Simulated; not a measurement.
# The cost of calculations on HSeSO

HSeSO (SMILES [oH+]1s[se]1) has 4 atoms, and is taken here with a charge of +1 and with spin multiplicity 1. A run at the CCSD(T)/def2-TZVPP level (135 basis functions) took 24 s, on 2 threads of an Arm Neoverse V1. Every run below took under a minute.

Neighbour distances: Se–S 2.19 Å, Se–O 1.93 Å, S–O 1.76 Å, O–H 0.98 Å. Single points, run with an electronic-structure code. Settings: def2-TZVPP (135 functions). Each one ran with 2 threads of an Arm Neoverse V1.

| Method | Energy (hartree) | Correlation energy (hartree) | HOMO–LUMO gap (eV) | Wall time | Notes |
| --- | --- | --- | --- | --- | --- |
| PBE-D4 | −2874.62526 | – | – | 1.9 s |  |
| r²SCAN-D4 | −2875.13840 | – | – | 3.7 s |  |
| B3LYP-D4 | −2875.27164 | – | – | 2.0 s |  |
| PBE0-D4 | −2874.71670 | – | 3.07 | 1.9 s |  |
| ωB97M-V | −2875.04549 | – | – | 7.5 s |  |
| CCSD(T) | −2873.18488 | −0.71388 | – | 24 s | 15 frozen orbitals |

At the same numerical settings on the same kind of machine, r²SCAN-D4 took about 1.9 times as long as PBE-D4, ωB97M-V about 3.9 times and CCSD(T) about 12 times.

The CCSD(T) run was launched with `dft run in.yaml --threads 2 --pin off --events-out ev --progress --plain --max-ram 4352MiB`.

Times are wall-clock times, each measured once on a shared host, where other jobs can slow it. The times of the program are those of a development build of December 2026. Unless noted, its times include a search for a lower state from other starts. Results belong to these settings; their convergence is not shown here.
